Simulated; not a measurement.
# The cost of calculations on SbBr3

SbBr3 has 4 atoms, and is taken here with a charge of +1 and with spin multiplicity 2. A run at the CCSD(T)/def2-SVP level (122 basis functions) needed 31 s, on 4 threads of an Intel Xeon 6975P-C (Granite Rapids), building on an earlier run. Every run below took under five minutes.

Neighbour distances: Sb–Br 2.53 Å. Single points, run with an electronic-structure code. Settings: unrestricted; no search from other starts; core potential. Each one ran with 4 threads of an Intel Xeon 6975P-C (Granite Rapids).
- PBE-D4 (def2-TZVP, 194 functions; started from an earlier run): 4.5 s; energy −7961.35730 hartree
- r²SCAN-D4 (def2-TZVP, 194 functions; started from an earlier run): 4.5 s; energy −7962.55208 hartree
- PBE0-D4 (def2-TZVP, 194 functions; started from an earlier run): 5.5 s; energy −7961.61537 hartree
- PBE-QIDH (def2-SVP, 122 functions; 31 frozen orbitals; also forces): 8.0 s; energy −7959.37946 hartree
- CCSD(T) (def2-SVP, 122 functions; 31 frozen orbitals; started from an earlier run): 31 s; energy −7956.14881 hartree, correlation energy −0.82201 hartree

No ratio to PBE-D4/def2-TZVP is drawn for the higher levels, because of different settings or a start from an earlier run.

Another geometry was used too. Neighbour distances: Sb–Br 2.50 Å. Single point, run with an electronic-structure code. Settings: def2-SVP (122 functions); unrestricted; core potential. RPA@PBE (31 frozen orbitals) took 92 s on 1 thread of an Arm Neoverse V1. Result: energy −7956.42837 hartree, correlation energy −1.16839 hartree.

The CCSD(T)/def2-SVP run was launched with `dft run in.yaml --threads 4 --pin off --events-out ev --progress --plain --max-ram 3916MiB`.

Each time is the wall time of a single run on a shared host, where other jobs can slow it. The program was a development build of December 2026, and later builds may differ in speed. Unless noted, its times include a search for a lower state from other starts. The results hold for the settings shown, and need not be converged.
